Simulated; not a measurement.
# The cost of calculations on BSiH3OF

BSiH3OF has 7 atoms, and is taken here as neutral and with spin multiplicity 2. A run at the CCSD(T)/def2-SVP level (75 basis functions) took 7.2 s, on 1 thread of an Intel Xeon 6975P-C (Granite Rapids).

Neighbour distances: Si–O 1.69 Å, B–F 1.32 Å, B–O 1.33 Å, Si–H 1.49 Å. Single points, computed with an electronic-structure code. Settings: def2-SVP (75 functions); unrestricted. Hardware for each run: 1 thread of an Intel Xeon 6975P-C (Granite Rapids).

| Method | Energy (hartree) | Correlation energy (hartree) | Wall time | Notes |
| --- | --- | --- | --- | --- |
| PBE | −490.65482 | – | 1.1 s |  |
| SVWN5 | −488.40003 | – | 0.58 s |  |
| r²SCAN | −490.90615 | – | 2.6 s |  |
| HF | −489.50334 | – | 0.66 s |  |
| B3LYP | −491.05407 | – | 1.7 s |  |
| PBE0-D4 | −490.69523 | – | 1.8 s |  |
| ωB97M-V | −490.93924 | – | 6.0 s |  |
| B2PLYP | −490.73366 | – | 2.2 s | 8 frozen orbitals |
| MP2 | −490.02778 | −0.52444 | 0.62 s | 8 frozen orbitals |
| RPA@PBE | −490.30686 | −0.84644 | 1.8 s | 8 frozen orbitals |
| CCSD(T) | −490.06953 | −0.56620 | 7.2 s | 8 frozen orbitals |

No ratio to PBE is drawn for the higher levels, because of different settings or searches for a lower state. MP2 gives 93 % of the correlation energy of CCSD(T).

The CCSD(T) run was launched with `dft run in.yaml --threads 1 --pin off --max-ram 3480MiB --events-out events.jsonl --progress --plain --runs-dir runs`.

Times are wall-clock times, each measured once on a shared host, where other jobs can slow it. The times of the program are those of a development build of December 2026. Unless noted, its times include a search for a lower state from other starts. Results belong to these settings; their convergence is not shown here.
